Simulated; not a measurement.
# What PBE and CCSD(T) cost for C4H11BO3

C4H11BO3 has 19 atoms, and is taken here as neutral and with spin multiplicity 1. A run at the CCSD(T)/def2-TZVPP level took 20 s, on one NVIDIA H100 GPU and 4 threads of an AMD EPYC 7R13 (Zen 3). Every run below took under a minute.

Neighbour distances include: C–O 1.41 Å, B–O 1.36 Å, C–C 1.51 Å, O–H 0.96 Å. Single points, computed with an electronic-structure code. Settings: def2-TZVPP. Hardware for each run: one NVIDIA H100 GPU and 4 threads of an AMD EPYC 7R13 (Zen 3).

| Method | Energy (hartree) | Dipole (D) | Wall time | Notes |
| --- | --- | --- | --- | --- |
| PBE-D4 | −409.39642 | 0.33 | 5.6 s | also forces |
| r²SCAN-D4 | −409.66889 | 0.36 | 6.6 s | also forces |
| B3LYP-D4 | −409.92799 | 0.37 | 5.8 s | also forces |
| PBE0-D4 | −409.43057 | 0.37 | 5.7 s | also forces |
| ωB97M-V | −409.72631 | 0.37 | 10 s | also forces |
| PBE-QIDH | −409.36760 | – | 5.8 s |  |
| MP2 | −408.98047 | – | 3.9 s |  |
| CCSD(T) | −409.09415 | – | 20 s |  |

No ratio to PBE-D4 is drawn for the higher levels, because of different settings or a GPU on a shared host.

Each time is the wall time of a single run on a host shared with other jobs, which makes it rough. Other jobs may have used the GPU too. The program was a development build of December 2026, and later builds may differ in speed. Unless noted, its times include a search for a lower state from other starts. Results belong to these settings; their convergence is not shown here.
